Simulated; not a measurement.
# What r²SCAN and CCSD(T) cost for AlSi2HF

AlSi2HF (SMILES [F][AlH-]1[Si]=[Si+]1) has 5 atoms, and is taken here as neutral and with spin multiplicity 2. A run at the CCSD(T)/def2-SVP level (73 basis functions) finished in 8.1 s, on 1 thread of an Intel Xeon 6975P-C (Granite Rapids). Every run below took under a minute.

Neighbour distances: Si–Si 2.16 Å, Al–Si 2.57 to 2.60 Å, Al–F 1.69 Å, Al–H 1.59 Å. Single points, computed with an electronic-structure code. Settings: unrestricted. Each one ran with 1 thread of an Intel Xeon 6975P-C (Granite Rapids).
- PBE0 (def2-TZVPD, 178 functions; also forces): 16 s; energy −921.46397 hartree, dipole 2.05 D
- MP2 (def2-TZVPP, 171 functions; 16 frozen orbitals): 32 s; energy −920.37376 hartree, correlation energy −0.52378 hartree
- CCSD(T) (def2-SVP, 73 functions; 16 frozen orbitals): 8.1 s; energy −919.89655 hartree, correlation energy −0.46395 hartree

No ratio to PBE0/def2-TZVPD is drawn for MP2/def2-TZVPP or CCSD(T)/def2-SVP, since the runs differ in settings. ⟨S²⟩ of the unrestricted determinant reaches 1.01, against 0.75 for a pure spin state. The T1 diagnostic reaches 0.045, so coupled cluster is less dependable here than usual.

Another geometry was used too. Neighbour distances: Si–Si 2.26 Å, Al–Si 2.48 Å, Al–F 1.68 Å, Al–H 1.59 Å. Single point, run with an electronic-structure code. Settings: def2-SVP (73 functions); unrestricted; no search from other starts. r²SCAN-D4 took 3.9 s on 1 thread of an Intel Xeon 6975P-C (Granite Rapids). Result: energy −921.36842 hartree.

The CCSD(T)/def2-SVP run was launched with `dft run input.yaml --threads 1 --pin off --max-ram 2610MiB --events-out events.jsonl --progress --plain --runs-dir runs`.

Times are wall-clock times, each measured once on a shared host, where other jobs can slow it. The times of the program are those of a development build of December 2026. Unless noted, its times include a search for a lower state from other starts. Results belong to these settings; their convergence is not shown here.
